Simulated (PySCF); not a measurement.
# PmB2H8: results and run times by method

PmB2H8 has 11 atoms, and is taken here with a charge of +1 and with spin multiplicity 1. A run at the CAM-B3LYP level (101 basis functions) finished in 8.9 s in PySCF, on 2 threads of an Intel Xeon Platinum 8488C (Sapphire Rapids), building on an earlier run. Every run below took under a minute.

Neighbour distances: Pm–B 2.43 Å, Pm–H 2.20 to 2.29 Å, B–H 1.20 to 1.27 Å. Single points with forces, computed with PySCF 2.14.0. Settings: Pm lcecp-1-SVP with ECP50, B def2-SVP, H def2-SVP (101 functions); density fitting; 4 f electrons in the core, outside the multiplicity; started from an earlier run. Each one ran with 2 threads of an Intel Xeon Platinum 8488C (Sapphire Rapids).
- r²SCAN: 11 s; energy −88.31876 hartree, HOMO–LUMO gap 4.75 eV
- CAM-B3LYP: 8.9 s; energy −88.25475 hartree, HOMO–LUMO gap 8.51 eV

No ratio is drawn from the two times, because of a start from an earlier run.

The CAM-B3LYP run was launched with `OMP_NUM_THREADS=2 python run.py`.

Each time is the wall time of a single run on a shared host, where other jobs can slow it. Results belong to these settings; their convergence is not shown here.
